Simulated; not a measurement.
The cost of calculations on HfNCl

HfNCl has 3 atoms, and is taken here as neutral and with spin multiplicity 7, which need not be its ground state. A run at the CCSDT(Q)/def2-SVP level (64 basis functions) finished in 20 s, on one NVIDIA H100 GPU and 2 threads of an AMD EPYC 7R13 (Zen 3). Every run below took under a minute.

Neighbour distances: Hf–Cl 2.36 Å, Hf–N 2.03 Å. Single points, run with an electronic-structure code. Settings: def2-SVP (64 functions); unrestricted; core potential.

Method    Energy (hartree)  Correlation energy (hartree)  Dipole (D)  Wall time  Hardware                                            Notes
PBE       −562.27514        –                             –           14 s       1 thread, AMD EPYC 7R13 (Zen 3)
r²SCAN    −562.48261        –                             3.88        37 s       1 thread, AMD EPYC 7R13 (Zen 3)                     also forces
HF        −561.08071        –                             –           2.3 s      1 thread, AMD EPYC 7R13 (Zen 3)
B3LYP     −562.53014        –                             –           5.0 s      1 thread, AMD EPYC 7R13 (Zen 3)
PBE0      −562.27988        –                             4.38        5.5 s      1 thread, AMD EPYC 7R13 (Zen 3)                     also forces
ωB97M-V   −562.37441        –                             5.59        22 s       1 thread, AMD EPYC 7R13 (Zen 3)                     also forces
PBE-QIDH  −561.98480        –                             –           5.0 s      1 thread, AMD EPYC 7R13 (Zen 3)                     10 frozen orbitals
RPA@PBE   −561.52636        −0.52126                      –           18 s       1 thread, AMD EPYC 7R13 (Zen 3)                     10 frozen orbitals
CCSD(T)   −561.36878        −0.28807                      –           41 s       1 thread, AMD EPYC 7R13 (Zen 3)                     10 frozen orbitals; also forces
CCSDT(Q)  −561.37060        −0.28989                      –           20 s       1 × NVIDIA H100 + 2 threads, AMD EPYC 7R13 (Zen 3)  10 frozen orbitals

No ratio to PBE is drawn for the higher levels, because of different hardware or settings or searches for a lower state. CCSDT(Q) lies 1.82 millihartree below CCSD(T). A busy host probably lengthened the run of PBE.

The CCSDT(Q) run was launched with:
    dft run in.yaml --threads 2 --pin off --events-out ev --progress --plain --max-ram 16896MiB --backend cuda --devices 0, --max-vram 18GiB

Each time is the wall time of a single run on a host shared with other jobs, which makes it rough. Other jobs may have used the GPU too. The times of the program are those of a development build of December 2026. Unless noted, its times include a search for a lower state from other starts. The results hold for the settings shown, and need not be converged.
